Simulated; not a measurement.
# Nb3O3 at 8 levels of theory: results, times and hardware

Nb3O3 has 6 atoms, and is taken here with a charge of −1 and with spin multiplicity 1. A run at the CCSD(T)/def2-SVPD level (171 basis functions) needed 2.9 min, on 4 threads of an Intel Xeon Platinum 8175M (Skylake), building on an earlier run. Every run below took under five minutes.

Neighbour distances: Nb–Nb 2.37 to 2.87 Å, Nb–O 1.91 to 2.04 Å. Single points, computed with an electronic-structure code. Settings: no search from other starts. Hardware for each run: 4 threads of an Intel Xeon Platinum 8175M (Skylake).

| Method | Basis | Energy (hartree) | Correlation energy (hartree) | HOMO–LUMO gap (eV) | Wall time | Notes |
| --- | --- | --- | --- | --- | --- | --- |
| PBE-D4 | def2-TZVPD (240 functions) | −396.78969 | – | 0.15 | 4.5 s | core potential; started from an earlier run; also forces |
| r²SCAN-D4 | def2-TZVPD (240 functions) | −396.89347 | – | 0.37 | 8.0 s | core potential; started from an earlier run |
| HF | STO-3G (96 functions) | −11369.54663 | – | 7.58 | 2.7 s |  |
| HSE06-D4 | def2-TZVPD (240 functions) | −396.60159 | – | 0.81 | 7.0 s | core potential; started from an earlier run |
| PBE0-D4 | def2-TZVPD (240 functions) | −396.61071 | – | 1.53 | 8.0 s | core potential; started from an earlier run |
| ωB97X-V | def2-TZVPD (240 functions) | −396.62913 | – | 4.71 | 47 s | core potential; started from an earlier run |
| MP2 | def2-TZVPD (240 functions) | −395.82811 | −2.00917 | – | 19 s | 3 frozen orbitals; core potential; started from an earlier run |
| CCSD(T) | def2-SVPD (171 functions) | −395.23090 | −1.72017 | – | 2.9 min | 3 frozen orbitals; core potential; started from an earlier run |

No ratio to PBE-D4/def2-TZVPD is drawn for the higher levels, since the runs differ in settings. The highest filled level lies above zero in at least one run, where the extra charge is then held only by the finite basis. The T1 diagnostic reaches 0.081, so coupled cluster is less dependable here than usual.

The CCSD(T)/def2-SVPD run was launched with `dft run in.yaml --threads 4 --pin off --events-out ev --progress --plain --max-ram 4787MiB`.

Times are wall-clock times, each measured once on a shared host, where other jobs can slow it. The times of the program are those of a development build of December 2026. The results hold for the settings shown, and need not be converged.
